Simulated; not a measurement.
Timings for C2H6Ca: HF and r²SCAN

C2H6Ca has 9 atoms, and is taken here as neutral and with spin multiplicity 1. A run at the r²SCAN-D4/def2-SVP level (82 basis functions) finished in 1.9 s, on 2 threads of an Arm Neoverse V1. Every run below took under ten seconds.

Neighbour distances: Ca–C 2.32 to 3.01 Å, C–C 1.53 Å, Ca–H 1.83 Å, C–H 1.09 to 1.10 Å. Single points, computed with an electronic-structure code. Each run used 2 threads of an Arm Neoverse V1.

Method     Basis                    Energy (hartree)  Wall time  Notes
r²SCAN-D4  def2-SVP (82 functions)  −757.10612        1.9 s      no search from other starts
HF         STO-3G (29 functions)    −748.14741        0.14 s

No cost ratio is given, since the runs differ in settings.

The r²SCAN-D4/def2-SVP run was launched with:
    dft run input.yaml --threads 2 --pin off --max-ram 4350MiB --events-out events.jsonl --progress --plain --runs-dir runs

Times are wall-clock times, each measured once on a host shared with other jobs, which makes it rough. The times of the program are those of a development build of December 2026. Unless noted, its times include a search for a lower state from other starts. Results belong to these settings; their convergence is not shown here.
